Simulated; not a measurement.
# B3H3F2 at 2 levels of theory: results, times and hardware

B3H3F2 has 8 atoms, and is taken here with a charge of +1 and with spin multiplicity 2. A run at the CAM-B3LYP-D4/x2c-TZVPPall level (197 basis functions) took 6.5 s, on 2 threads of an Arm Neoverse V1.

Neighbour distances: B–F 1.33 to 1.34 Å, B–B 1.67 to 1.73 Å, B–H 1.20 to 1.21 Å. Single points, computed with an electronic-structure code. Settings: unrestricted. Each one ran with 2 threads of an Arm Neoverse V1.
- B97M-V (6-31G, 51 functions; also forces): 6.0 s; energy −275.59873 hartree
- CAM-B3LYP-D4 (x2c-TZVPPall, 197 functions): 6.5 s; energy −275.92021 hartree

No cost ratio is given, since the runs differ in settings.

The CAM-B3LYP-D4/x2c-TZVPPall run was launched with `dft run in.yaml --threads 2 --pin off --events-out ev --progress --plain --max-ram 4352MiB`.

Times are wall-clock times, each measured once on a shared host, where other jobs can slow it. The program was a development build of December 2026, and later builds may differ in speed. Unless noted, its times include a search for a lower state from other starts. Results belong to these settings; their convergence is not shown here.
